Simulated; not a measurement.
# How long does MP2 take for CH4AlBO?

CH4AlBO has 8 atoms, and is taken here with a charge of +1 and with spin multiplicity 2. A run at the MP2/def2-QZVPP level (361 basis functions) needed 49 s, on 2 threads of an Arm Neoverse V2. Every run below took under a minute.

Neighbour distances include: Al–O 1.98 Å, Al–C 1.95 Å, Al–B 2.12 Å, C–O 1.25 Å. Single points, run with an electronic-structure code. Settings: unrestricted. Each one ran with 2 threads of an Arm Neoverse V2.

| Method | Basis | Energy (hartree) | Correlation energy (hartree) | Wall time | Notes |
| --- | --- | --- | --- | --- | --- |
| PBE-D4 | def2-TZVPP (191 functions) | −382.34915 | – | 7.0 s |  |
| r²SCAN-D4 | def2-TZVPP (191 functions) | −382.55000 | – | 15 s |  |
| B3LYP-D4 | def2-TZVPP (191 functions) | −382.69111 | – | 9.5 s |  |
| PBE0-D4 | def2-TZVPP (191 functions) | −382.36943 | – | 6.0 s |  |
| ωB97M-V | def2-TZVPP (191 functions) | −382.57000 | – | 36 s |  |
| B2PLYP | def2-TZVPP (191 functions) | −382.42102 | – | 17 s | 8 frozen orbitals |
| MP2 | def2-TZVPP (191 functions) | −381.85368 | −0.52959 | 9.0 s | 8 frozen orbitals |
| MP2 | def2-QZVPP (361 functions) | −381.90492 | −0.56703 | 49 s | 8 frozen orbitals |

No ratio to PBE-D4/def2-TZVPP is drawn for the higher levels, because of different settings or searches for a lower state.

The MP2/def2-QZVPP run was launched with `dft run in.yaml --threads 2 --pin off --events-out ev --progress --plain --max-ram 4352MiB`.

Each time is the wall time of a single run on a shared host, where other jobs can slow it. The times of the program are those of a development build of December 2026. Unless noted, its times include a search for a lower state from other starts. The results hold for the settings shown, and need not be converged.
